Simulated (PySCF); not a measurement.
# How long does PBE0 take for C7H9PS?

C7H9PS (SMILES C#CCP1(=S)CC=CC1) has 18 atoms, and is taken here as neutral and with spin multiplicity 1. An NMR calculation at the PBE0/pcSseg-1 level (212 basis functions) finished in 38 s in PySCF, on 1 thread of an Arm Neoverse V1. Every run below took under a minute.

Neighbour distances: P–S 1.94 Å, C–P 1.85 Å, C–C 1.21 to 1.50 Å, C–H 1.07 to 1.10 Å. NMR calculations, computed with PySCF 2.14.0 (with in-house routines). Settings: pcSseg-1 (212 functions); density fitting. Hardware for each run: 1 thread of an Arm Neoverse V1.

| Method | Mean C shielding (ppm) | Mean H shielding (ppm) | HOMO–LUMO gap (eV) | Wall time | Notes |
| --- | --- | --- | --- | --- | --- |
| PBE0 | 105.6 | 27.68 | 7.07 | 38 s | continuum solvent, methanol |
| mPW1PW91 | 105.1 | 28.00 | 6.51 | 36 s |  |

No cost ratio is given, since the runs differ in settings.

Times are wall-clock times, each measured once on a host shared with other jobs, which makes it rough. Results belong to these settings; their convergence is not shown here.
